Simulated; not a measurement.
# How long does CCSD(T) take for C5H8OS?

C5H8OS (SMILES CC1CCC(=S)O1) has 15 atoms, and is taken here as neutral and with spin multiplicity 1. A run at the CCSD(T)/def2-SVP level (142 basis functions) took 22 s, on 4 threads of an Arm Neoverse V2. Every run below took under a minute.

Neighbour distances: C–S 1.63 Å, C–O 1.34 to 1.46 Å, C–C 1.51 to 1.53 Å, C–H 1.10 to 1.11 Å. Single points, computed with an electronic-structure code. Each run used 4 threads of an Arm Neoverse V2.

| Method | Basis | Energy (hartree) | Correlation energy (hartree) | Wall time | Notes |
| --- | --- | --- | --- | --- | --- |
| MP2 | def2-TZVPP (340 functions) | −667.73656 | −1.23734 | 7.5 s | 11 frozen orbitals |
| CCSD(T) | def2-SVP (142 functions) | −667.15421 | −1.09746 | 22 s | 11 frozen orbitals |

No ratio is drawn from the two times, since the runs differ in settings.

Another geometry was used too. Neighbour distances: C–S 1.62 Å, C–O 1.32 to 1.43 Å, C–C 1.51 to 1.54 Å, C–H 1.09 to 1.10 Å. Single point, computed with an electronic-structure code. Settings: def2-SVP (142 functions); no search from other starts. r²SCAN-D4 took 1.6 s on 4 threads of an Arm Neoverse V2. Result: energy −668.25772 hartree.

The CCSD(T)/def2-SVP run was launched with `dft run input.yaml --threads 4 --pin off --max-ram 7830MiB --events-out events.jsonl --progress --plain --runs-dir runs`.

Times are wall-clock times, each measured once on a host shared with other jobs, which makes it rough. The times of the program are those of a development build of December 2026. Unless noted, its times include a search for a lower state from other starts. The results hold for the settings shown, and need not be converged.
